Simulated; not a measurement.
# What PBE and HSE06 cost for Al3BSb4

The system is a crystal of composition Al3BSb4. A run at the HSE06 level (8 atoms, 4×4×4 k mesh) needed 4.0 min, on 4 threads of an Intel Xeon Platinum 8488C (Sapphire Rapids).

Cell: 8 atoms, space group R3m, edges of 14.111 Å, angles of 17.2°, 26.73 Å³ per atom. Single points with forces, stress and bands on a path, run with an electronic-structure code. Settings: no spin polarisation. Hardware for each run: 4 threads of an Intel Xeon Platinum 8488C (Sapphire Rapids).
- PBE (plane waves to 420 eV with PAW; 8×8×8 mesh): 17 s; no gap, pressure 1.1 GPa, largest force 0.099 eV/Å
- r²SCAN (plane waves to 500 eV with PAW; 8×8×8 mesh): 30 s; no gap, pressure 0.0 GPa, largest force 0.031 eV/Å
- HSE06 (plane waves to 420 eV with PAW; 4×4×4 mesh): 4.0 min; gap 0.20 eV, pressure −0.4 GPa, largest force 0.090 eV/Å

No ratio to PBE is drawn for r²SCAN or HSE06, since the runs differ in settings.

Starting cell: 8 atoms, space group R3m, edges of 14.211 Å, angles of 17.2°, 27.27 Å³ per atom. Relaxation of cell and atoms, computed with an electronic-structure code. Settings: plane waves to 500 eV with PAW; a 6×6×6 k mesh; no spin polarisation. r²SCAN took 73 s on 4 threads of an Intel Xeon Platinum 8488C (Sapphire Rapids). Result: relaxed volume 26.73 Å³/atom, no gap.

The HSE06 run was launched with `dft run input.yaml --threads 4 --pin off --max-ram 6451MiB --backend cpu --events-out ev --progress --plain --runs-dir out`.

Each time is the wall time of a single run on a host shared with other jobs, which makes it rough. The program was a development build of December 2026, and later builds may differ in speed. Gaps are read on the k mesh, which can miss the band edges. Results belong to these settings; their convergence is not shown here.
